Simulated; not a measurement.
# How long does r²SCAN take for CH5AlO3?

CH5AlO3 (SMILES OC[O][AlH][OH]) has 10 atoms, and is taken here as neutral and with spin multiplicity 1. A run at the r²SCAN-D4/def2-SVP level (99 basis functions) needed 1.5 s, on 2 threads of an Arm Neoverse V2. Every run below took under ten seconds.

Neighbour distances include: Al–O 1.64 to 1.66 Å, C–O 1.37 to 1.41 Å, Al–H 1.49 Å, O–H 0.95 to 0.96 Å. Single points, run with an electronic-structure code. Each run used 2 threads of an Arm Neoverse V2.
- r²SCAN-D4 (def2-SVP, 99 functions; no search from other starts): 1.5 s; energy −508.84680 hartree, HOMO–LUMO gap 6.09 eV
- HF (STO-3G, 34 functions): 0.12 s; energy −500.86500 hartree

No ratio is drawn from the two times, since the runs differ in settings.

The r²SCAN-D4/def2-SVP run was launched with `dft run input.yaml --threads 2 --pin off --max-ram 5220MiB --events-out events.jsonl --progress --plain --runs-dir runs`.

Each time is the wall time of a single run on a shared host, where other jobs can slow it. The program was a development build of December 2026, and later builds may differ in speed. Unless noted, its times include a search for a lower state from other starts. Results belong to these settings; their convergence is not shown here.
